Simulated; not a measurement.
# PrRh2Si2 at 2 levels of theory: results, times and hardware

The system is a crystal of composition PrRh2Si2. A run at the r²SCAN level (5 atoms, 9×9×9 k mesh) needed 2.6 min, on 2 threads of an Intel Xeon 6975P-C (Granite Rapids).

Cell: 5 atoms, space group I4/mmm, edges of 5.861 Å, angles of 139°, 139° and 59.4°, 17.17 Å³ per atom. Single points with forces and stress, run with an electronic-structure code. Settings: a 9×9×9 k mesh. Each one ran with 2 threads of an Intel Xeon 6975P-C (Granite Rapids).

| Method | Basis | Gap (eV) | Pressure (GPa) | Largest force (eV/Å) | Net moment (μB) | Wall time | Notes |
| --- | --- | --- | --- | --- | --- | --- | --- |
| PBE | PAW, 420 eV | none | −2.1 | 0.557 | – | 4.7 s | no spin polarisation; also fields on a grid |
| r²SCAN | PAW, 500 eV | none | −1.2 | – | 2.35 | 2.6 min | spin-polarised; also bands on a path and band characters |

No ratio is drawn from the two times, since the runs differ in settings. The forces show that the atoms are well away from equilibrium.

The r²SCAN run was launched with `dft run input.yaml --threads 2 --pin off --max-ram 5632MiB --backend cpu --events-out ev --progress --plain --runs-dir out`.

Times are wall-clock times, each measured once on a host shared with other jobs, which makes it rough. The times of the program are those of a development build of December 2026. With spin, its times can include a search for a lower state. Some runs may not have reached the lowest state. The results hold for the settings shown, and need not be converged.
